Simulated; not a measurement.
How long does PBE0 take for CaBr2?

CaBr2 has 3 atoms, and is taken here with a charge of −1 and with spin multiplicity 2. A run at the PBE0-D4/def2-TZVPD level (150 basis functions) finished in 4.8 s, on 4 threads of an Arm Neoverse V1, building on an earlier run. Every run below took under ten seconds.

Neighbour distances: Ca–Br 2.61 Å. Single points, run with an electronic-structure code. Settings: def2-TZVPD (150 functions); unrestricted; no search from other starts; started from an earlier run. Hardware for each run: 4 threads of an Arm Neoverse V1.

Method     Energy (hartree)  Wall time
PBE-D4     −5825.12078       3.0 s
r²SCAN-D4  −5826.05272       7.5 s
PBE0-D4    −5825.34631       4.8 s

No ratio to PBE-D4 is drawn for r²SCAN-D4 or PBE0-D4, because of a start from an earlier run. The highest filled level lies above zero in at least one run, where the extra charge is then held only by the finite basis.

The PBE0-D4 run was launched with:
    dft run in.yaml --threads 4 --pin off --events-out ev --progress --plain --max-ram 3916MiB

Each time is the wall time of a single run on a host shared with other jobs, which makes it rough. The program was a development build of December 2026, and later builds may differ in speed. The results hold for the settings shown, and need not be converged.
